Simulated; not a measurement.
# How long does r²SCAN take for CAlNSe?

CAlNSe (SMILES [Al][C]#[N+][Se-]) has 4 atoms, and is taken here as neutral and with spin multiplicity 1. A run at the r²SCAN-D4/def2-SVP level (78 basis functions) finished in 1.9 s, on 1 thread of an Arm Neoverse V1. Every run below took under ten seconds.

Neighbour distances: N–Se 1.67 Å, Al–C 1.97 Å, C–N 1.19 Å. Single points, run with an electronic-structure code. Each run used 1 thread of an Arm Neoverse V1.

| Method | Basis | Energy (hartree) | Wall time | Notes |
| --- | --- | --- | --- | --- |
| r²SCAN-D4 | def2-SVP (78 functions) | −2736.26015 | 1.9 s | no search from other starts |
| HF | STO-3G (37 functions) | −2703.64812 | 0.24 s |  |

No cost ratio is given, since the runs differ in settings.

The r²SCAN-D4/def2-SVP run was launched with `dft run input.yaml --threads 1 --pin off --max-ram 2610MiB --events-out events.jsonl --progress --plain --runs-dir runs`.

Each time is the wall time of a single run on a shared host, where other jobs can slow it. The times of the program are those of a development build of December 2026. Unless noted, its times include a search for a lower state from other starts. The results hold for the settings shown, and need not be converged.
